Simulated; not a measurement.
# How long does r²SCAN take for B2NCl?

B2NCl (SMILES ClB1B=N1) has 4 atoms, and is taken here as neutral and with spin multiplicity 1. A run at the r²SCAN-D4/def2-SVP level (60 basis functions) needed 0.44 s, on 2 threads of an Intel Xeon 6975P-C (Granite Rapids).

Neighbour distances: B–Cl 1.66 Å, B–N 1.35 to 1.41 Å, B–B 1.56 Å. Single points, computed with an electronic-structure code. Hardware for each run: 2 threads of an Intel Xeon 6975P-C (Granite Rapids).
- r²SCAN-D4 (def2-SVP, 60 functions; no search from other starts): 0.44 s; energy −564.29857 hartree, HOMO–LUMO gap 2.51 eV
- HF (STO-3G, 24 functions): 0.08 s; energy −556.96938 hartree

No ratio is drawn from the two times, since the runs differ in settings.

The r²SCAN-D4/def2-SVP run was launched with `dft run input.yaml --threads 2 --pin off --max-ram 4350MiB --events-out events.jsonl --progress --plain --runs-dir runs`.

Each time is the wall time of a single run on a shared host, where other jobs can slow it. The times of the program are those of a development build of December 2026. Unless noted, its times include a search for a lower state from other starts. The results hold for the settings shown, and need not be converged.
